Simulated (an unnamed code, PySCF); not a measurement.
# C3H8GeS2: results and run times by method

C3H8GeS2 (SMILES CC1C[S][GeH2][S]1) has 14 atoms, and is taken here as neutral and with spin multiplicity 1. A run at the CCSD(T)/def2-SVP level (150 basis functions) took 51 s in the unnamed code, on 2 threads of an Intel Xeon at 2.7 GHz.

Neighbour distances include: Ge–S 2.23 Å, C–S 1.83 to 1.85 Å, C–C 1.52 Å, Ge–H 1.54 Å. Single points, run with the unnamed code. Each run used 2 threads of an Intel Xeon at 2.7 GHz.
- MP2 (def2-TZVPP, 337 functions; 22 frozen orbitals): 25 s; energy −2989.92843 hartree, correlation energy −1.12477 hartree
- CCSD(T) (def2-SVP, 150 functions; 22 frozen orbitals): 51 s; energy −2989.14303 hartree, correlation energy −1.00919 hartree

No ratio is drawn from the two times, since the runs differ in settings.

Another geometry was used too. Neighbour distances include: Ge–S 2.21 to 2.22 Å, C–S 1.84 Å, C–C 1.52 Å, Ge–H 1.52 Å. TDDFT calculation with polarisability, run with PySCF 2.14.0 (with in-house routines). Settings: def2-SVPD (216 functions); density fitting; PBE0 (6 singlets and 2 triplets). Result: lowest singlet excitation 5.06 eV, HOMO–LUMO gap 6.47 eV.

Another geometry was used too. Neighbour distances include: Ge–S 2.21 to 2.22 Å, C–S 1.83 to 1.85 Å, C–C 1.52 Å, Ge–H 1.52 Å. Single point, run with the unnamed code. Settings: def2-SVP (150 functions); no search from other starts. r²SCAN-D4 took 4.5 s on 2 threads of an Intel Xeon at 2.7 GHz. Result: energy −2991.84647 hartree, HOMO–LUMO gap 5.06 eV.

The CCSD(T)/def2-SVP run was launched with `dft run input.yaml --threads 2 --pin off --max-ram 5220MiB --events-out events.jsonl --progress --plain --runs-dir runs`.

Times are wall-clock times, each measured once on a shared host, where other jobs can slow it. The unnamed code was a development build of December 2026, and later builds may differ in speed. Unless noted, its times include a search for a lower state from other starts. Results belong to these settings; their convergence is not shown here.
